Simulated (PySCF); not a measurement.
# What BLYP and TPSS cost for C3CeN3

C3CeN3 has 7 atoms, and is taken here with a charge of +1 and with spin multiplicity 1. A run at the TPSS level (114 basis functions) needed 8.6 s in PySCF, on 2 threads of an Arm Neoverse V2, building on an earlier run. Every run below took under ten seconds.

Neighbour distances: Ce–C 2.27 Å, C–N 1.19 Å. Single points with forces, computed with PySCF 2.14.0. Settings: Ce lcecp-2-SVP with ECP46, C def2-SVP, N def2-SVP (114 functions); density fitting; started from an earlier run. Each run used 2 threads of an Arm Neoverse V2.
- BLYP: 6.2 s; energy −316.48085 hartree, HOMO–LUMO gap 2.88 eV
- BP86: 5.9 s; energy −316.62800 hartree, HOMO–LUMO gap 2.89 eV
- TPSS: 8.6 s; energy −316.61652 hartree, HOMO–LUMO gap 3.10 eV

No ratio to BLYP is drawn for TPSS, because of a start from an earlier run.

The TPSS run was launched with `OMP_NUM_THREADS=2 python run.py`.

Each time is the wall time of a single run on a shared host, where other jobs can slow it. Results belong to these settings; their convergence is not shown here.
